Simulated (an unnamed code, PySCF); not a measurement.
# GaSiH4O: results and run times by method

GaSiH4O (SMILES [SiH2][O][GaH2]) has 7 atoms, and is taken here as neutral and with spin multiplicity 2. A run at the CCSD(T)/def2-SVP level (84 basis functions) finished in 29 s in the unnamed code, on 1 thread of an Intel Xeon at 2.5 GHz (Skylake/Cascade Lake).

Neighbour distances: Ga–O 1.79 Å, Si–O 1.66 Å, Ga–H 1.55 to 1.56 Å, Si–H 1.50 to 1.51 Å. Single points, computed with the unnamed code. Settings: unrestricted. Each run used 1 thread of an Intel Xeon at 2.5 GHz (Skylake/Cascade Lake).
- MP2 (def2-TZVPP, 177 functions; 15 frozen orbitals): 15 s; energy −2290.00900 hartree, correlation energy −0.57113 hartree
- CCSD(T) (def2-SVP, 84 functions; 15 frozen orbitals): 29 s; energy −2289.50164 hartree, correlation energy −0.51654 hartree

No cost ratio is given, since the runs differ in settings.

Another geometry was used too. Neighbour distances: Ga–O 1.72 Å, Si–O 1.64 Å, Ga–H 1.55 Å, Si–H 1.46 Å. Single point, run with PySCF 2.14.0 (with in-house routines). Settings: def2-TZVP (140 functions); unrestricted; density fitting; PBE0-D3(BJ). Result: energy −2291.55451 hartree, dipole 0.84 D.

Another geometry was used too. Neighbour distances: Ga–O 1.74 Å, Si–O 1.63 Å, Ga–H 1.55 to 1.56 Å, Si–H 1.46 Å. Single point, computed with the unnamed code. Settings: def2-SVP (84 functions); unrestricted; no search from other starts. r²SCAN-D4 took 7.2 s on 1 thread of an Intel Xeon at 2.5 GHz (Skylake/Cascade Lake). Result: energy −2291.49601 hartree.

The CCSD(T)/def2-SVP run was launched with `dft run input.yaml --threads 1 --pin off --max-ram 2610MiB --events-out events.jsonl --progress --plain --runs-dir runs`.

Times are wall-clock times, each measured once on a host shared with other jobs, which makes it rough. The times of the unnamed code are those of a development build of December 2026. Unless noted, its times include a search for a lower state from other starts. Results belong to these settings; their convergence is not shown here.
